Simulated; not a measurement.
What r²SCAN and LC-ωPBE cost for C3H4N2

C3H4N2 (SMILES CN=C=C=N) has 9 atoms, and is taken here as neutral and with spin multiplicity 3, which need not be its ground state. A run at the LC-ωPBE/def2-mTZVPP level (125 basis functions) finished in 18 s, on 2 threads of an Arm Neoverse V1. Every run below took under a minute.

Neighbour distances: C–N 1.24 to 1.45 Å, C–C 1.29 Å, N–H 1.02 Å, C–H 1.09 Å. Single points, run with an electronic-structure code. Settings: unrestricted. Each run used 2 threads of an Arm Neoverse V1.

Method             Basis                        Energy (hartree)  Dipole (D)  Wall time  Notes
r²SCAN-D3(BJ)-ATM  aug-cc-pVDZ (151 functions)  −225.98286        0.93        9.0 s      also forces
LC-ωPBE            def2-mTZVPP (125 functions)  −225.98127        –           18 s

No ratio is drawn from the two times, since the runs differ in settings.

The LC-ωPBE/def2-mTZVPP run was launched with:
    dft run in.yaml --threads 2 --pin off --events-out ev --progress --plain --max-ram 4352MiB

Times are wall-clock times, each measured once on a shared host, where other jobs can slow it. The program was a development build of December 2026, and later builds may differ in speed. Unless noted, its times include a search for a lower state from other starts. Results belong to these settings; their convergence is not shown here.
